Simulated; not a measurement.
# The cost of calculations on C3H9Cl3OSiSn

C3H9Cl3OSiSn has 18 atoms, and is taken here with a charge of +1 and with spin multiplicity 2. A run at the PBE0-D4/def2-TZVP level (376 basis functions) finished in 74 s, on 4 threads of an Arm Neoverse V2. Every run below took under five minutes.

Neighbour distances include: Sn–Cl 2.33 to 2.34 Å, Sn–O 1.94 Å, Si–O 1.70 Å, Si–C 1.87 Å. Single points, run with an electronic-structure code. Settings: def2-TZVP (376 functions); unrestricted; no search from other starts; core potential. Hardware for each run: 4 threads of an Arm Neoverse V2.
- PBE-D4 (started from an earlier run): 47 s; energy −2078.43590 hartree
- HF (started from an earlier run): 35 s; energy −2074.50272 hartree
- PBE0-D4: 74 s; energy −2078.58389 hartree

No ratio to PBE-D4 is drawn for PBE0-D4, since the runs differ in settings.

The PBE0-D4 run was launched with `dft run in.yaml --threads 4 --pin off --events-out ev --progress --plain --max-ram 6963MiB`.

Times are wall-clock times, each measured once on a shared host, where other jobs can slow it. The program was a development build of December 2026, and later builds may differ in speed. The results hold for the settings shown, and need not be converged.
